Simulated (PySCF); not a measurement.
# What PBE and HSE06 cost for C4H8FN

C4H8FN (SMILES [H]N=C(CC)CF) has 14 atoms, and is taken here as neutral and with spin multiplicity 1. An NMR calculation at the HSE06/6-311G** level (156 basis functions) took 26 s in PySCF, on 1 thread of an Arm Neoverse V2. Every run below took under a minute.

Neighbour distances include: C–F 1.37 Å, C–N 1.26 Å, C–C 1.50 to 1.53 Å, N–H 1.02 Å. NMR calculations with field gradients, run with PySCF 2.14.0 (with in-house routines). Settings: density fitting. Each run used 1 thread of an Arm Neoverse V2.
- PBE (6-311+G(2d,p), 210 functions; also a triplet excitation): 33 s; mean C shielding 102.2 ppm, mean H shielding 28.18 ppm, HOMO–LUMO gap 4.65 eV
- HSE06 (6-311G**, 156 functions): 26 s; mean C shielding 108.1 ppm, mean H shielding 28.38 ppm, HOMO–LUMO gap 6.54 eV
- PBE0 (pcSseg-1, 142 functions; also fields on a grid): 16 s; mean C shielding 104.5 ppm, mean H shielding 27.99 ppm, HOMO–LUMO gap 7.34 eV

No ratio to PBE/6-311+G(2d,p) is drawn for HSE06/6-311G** or PBE0/pcSseg-1, since the runs differ in settings.

Each time is the wall time of a single run on a host shared with other jobs, which makes it rough. Results belong to these settings; their convergence is not shown here.
